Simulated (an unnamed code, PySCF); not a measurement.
# Timings for C6H12O: LDA, CCSD(T) and more

C6H12O (SMILES CCCC(=O)CC) has 19 atoms, and is taken here as neutral and with spin multiplicity 1. A run at the CCSD(T)/def2-TZVPP level (385 basis functions) finished in 23 s in the unnamed code, on one NVIDIA H100 GPU and 2 threads of an AMD EPYC 7R13 (Zen 3).

Neighbour distances: C–O 1.21 Å, C–C 1.51 to 1.52 Å, C–H 1.09 to 1.10 Å. Single points, computed with the unnamed code. Hardware for each run: one NVIDIA H100 GPU and 2 threads of an AMD EPYC 7R13 (Zen 3).

| Method | Basis | Energy (hartree) | Correlation energy (hartree) | HOMO–LUMO gap (eV) | Dipole (D) | Wall time | Notes |
| --- | --- | --- | --- | --- | --- | --- | --- |
| LDA | def2-TZVPP (385 functions) | −308.43962 | – | 3.92 | – | 1.8 s |  |
| revPBE-D4 | def2-TZVPP (385 functions) | −311.16029 | – | 4.02 | – | 2.8 s |  |
| B97M-V | def2-TZVPP (385 functions) | −311.19979 | – | 4.82 | – | 4.8 s |  |
| r²SCAN-D4 | def2-TZVPP (385 functions) | −311.03041 | – | 4.54 | 2.79 | 3.7 s | also forces |
| HSE06-D4 | def2-TZVPP (385 functions) | −310.83231 | – | 5.93 | – | 4.1 s |  |
| LC-ωPBE | def2-TZVPP (385 functions) | −311.02249 | – | 11.93 | – | 3.7 s |  |
| PBE0-D4 | def2-TZVPP (385 functions) | −310.85157 | – | 6.73 | – | 3.3 s |  |
| B2PLYP | def2-TZVPP (385 functions) | −310.93685 | – | – | – | 6.0 s | 7 frozen orbitals |
| MP2 | def2-QZVPP (759 functions) | −310.54375 | −1.34483 | – | – | 4.3 s | 7 frozen orbitals |
| RPA@PBE | def2-TZVPP (385 functions) | −311.19220 | −2.07819 | – | – | 4.7 s | 7 frozen orbitals |
| CCSD(T) | def2-TZVPP (385 functions) | −310.56146 | −1.37688 | – | – | 23 s | 7 frozen orbitals |

No ratio to LDA/def2-TZVPP is drawn for the higher levels, because of different settings or a GPU on a shared host.

Another geometry was used too. Neighbour distances: C–O 1.20 Å, C–C 1.52 to 1.53 Å, C–H 1.09 Å. NMR calculations, run with PySCF 2.14.0 (with in-house routines). Settings: pcSseg-1 (179 functions); density fitting. Each run used 1 thread of an Arm Neoverse V2.

| Method | Mean C shielding (ppm) | Mean H shielding (ppm) | HOMO–LUMO gap (eV) | Notes |
| --- | --- | --- | --- | --- |
| LDA | 123.3 | 29.67 | 4.13 |  |
| PBE0 | 128.6 | 30.15 | 6.94 | also field gradients and fields on a grid |

The CCSD(T)/def2-TZVPP run was launched with `dft run in.yaml --threads 2 --pin off --events-out ev --progress --plain --max-ram 20480MiB --backend cuda --devices 0, --max-vram 18GiB`.

Each time is the wall time of a single run on a host shared with other jobs, which makes it rough. Other jobs may have used the GPU too. The unnamed code was a development build of December 2026, and later builds may differ in speed. Unless noted, its times include a search for a lower state from other starts. The results hold for the settings shown, and need not be converged.
